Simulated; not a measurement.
# The cost of calculations on Cu16Ga16BiSe31

The system is a supercell of composition Cu16Ga16BiSe31 with a charge of −1 per cell. A run at the HSE06 level (64 atoms, 1×1×1 shifted k mesh) finished in 48 s, on one NVIDIA GB200 GPU and 8 threads of an Arm Neoverse V2.

Cell: 64 atoms, edges of 11.140, 11.140 and 11.071 Å, angles of 90°, 21.47 Å³ per atom. Single point with forces, populations and analysis of states, run with an electronic-structure code. Settings: plane waves to 420 eV with PAW; a 1×1×1 shifted k mesh; no spin polarisation; symmetry off. HSE06 took 48 s on one NVIDIA GB200 GPU and 8 threads of an Arm Neoverse V2. Result: gap 1.67 eV, largest force 0.489 eV/Å.

Starting cell: 64 atoms, edges of 11.140, 11.140 and 11.071 Å, angles of 90°, 21.47 Å³ per atom. Its atoms' positions may differ from those above. Relaxation of the atoms, computed with an electronic-structure code. Further output: populations. Settings: plane waves to 420 eV with PAW; a 1×1×1 shifted k mesh; no spin polarisation; symmetry off. PBEsol took 7.4 s on one NVIDIA GB200 GPU and 8 threads of an Arm Neoverse V2. Result: gap 0.83 eV.

The HSE06 run was launched with `dft run in.yaml --threads 8 --pin off --max-ram 118750MiB --runs-dir r --events-out ev --progress --plain --backend cuda --devices 0, --max-vram 170GiB`.

Each time is the wall time of a single run on a host shared with other jobs, which makes it rough. Other jobs may have used the GPU too. The program was a development build of December 2026, and later builds may differ in speed. Gaps lie between the cell's highest filled and lowest empty level on the k mesh. The results hold for the settings shown, and need not be converged.
